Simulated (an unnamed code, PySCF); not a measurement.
# What r²SCAN cost for C5H9BN2

C5H9BN2 (SMILES C=CCNBCC#N) has 17 atoms, and is taken here as neutral and with spin multiplicity 1.

Neighbour distances include: C–N 1.15 to 1.45 Å, C–C 1.32 to 1.50 Å, B–N 1.37 Å, B–C 1.61 Å. Single points, run with the unnamed code. Hardware for each run: 4 threads of an Arm Neoverse V1.

| Method | Basis | Energy (hartree) | Wall time | Notes |
| --- | --- | --- | --- | --- |
| r²SCAN-D4 | def2-SVP (157 functions) | −329.86087 | 2.1 s | no search from other starts |
| HF | STO-3G (49 functions) | −324.12007 | 0.22 s |  |

No ratio is drawn from the two times, since the runs differ in settings.

Neighbour distances include: C–N 1.15 to 1.45 Å, C–C 1.32 to 1.50 Å, B–N 1.37 Å, B–C 1.61 Å. NMR calculation with field gradients, computed with PySCF 2.14.0 (with in-house routines). Settings: pcSseg-1 (181 functions); density fitting; PBE0. Result: mean C shielding 94.6 ppm, mean H shielding 27.38 ppm, HOMO–LUMO gap 7.70 eV.

The r²SCAN-D4/def2-SVP run was launched with `dft run input.yaml --threads 4 --pin off --max-ram 7830MiB --events-out events.jsonl --progress --plain --runs-dir runs`.

Times are wall-clock times, each measured once on a shared host, where other jobs can slow it. The times of the unnamed code are those of a development build of December 2026. Unless noted, its times include a search for a lower state from other starts. The results hold for the settings shown, and need not be converged.
